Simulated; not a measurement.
# What PBE and HSE06 cost for W31BiS64

The system is a supercell of composition W31BiS64 with a charge of −1 per cell. A run at the HSE06 level (96 atoms, 1×1×1 shifted k mesh) took 98 s, on one NVIDIA H100 GPU and 5 threads of an AMD EPYC 7R13 (Zen 3), building on an earlier run. Every run below took under five minutes.

Cell: 96 atoms, edges of 12.508, 12.508 and 12.165 Å, angles of 90°, 90° and 120°, 17.17 Å³ per atom. Single points with forces, computed with an electronic-structure code. Settings: no spin polarisation. Each run used one NVIDIA H100 GPU and 5 threads of an AMD EPYC 7R13 (Zen 3).
- PBE (plane waves to 420 eV with PAW (an earlier set); 2×2×2 shifted mesh; started from an earlier run; also populations and analysis of states): 34 s; gap 0.40 eV, largest force 0.099 eV/Å
- r²SCAN (plane waves to 500 eV with PAW (an earlier set); 1×1×1 shifted mesh): 20 s; gap 0.43 eV, largest force 0.312 eV/Å
- HSE06 (plane waves to 420 eV with PAW (an earlier set); 1×1×1 shifted mesh; started from an earlier run; also populations and analysis of states): 98 s; gap 0.68 eV, largest force 0.561 eV/Å

No ratio to PBE is drawn for r²SCAN or HSE06, since the runs differ in settings.

Times are wall-clock times, each measured once on a host shared with other jobs, which makes it rough. Other jobs may have used the GPU too. The times of the program are those of a development build of December 2026. Gaps lie between the cell's highest filled and lowest empty level on the k mesh. The results hold for the settings shown, and need not be converged.
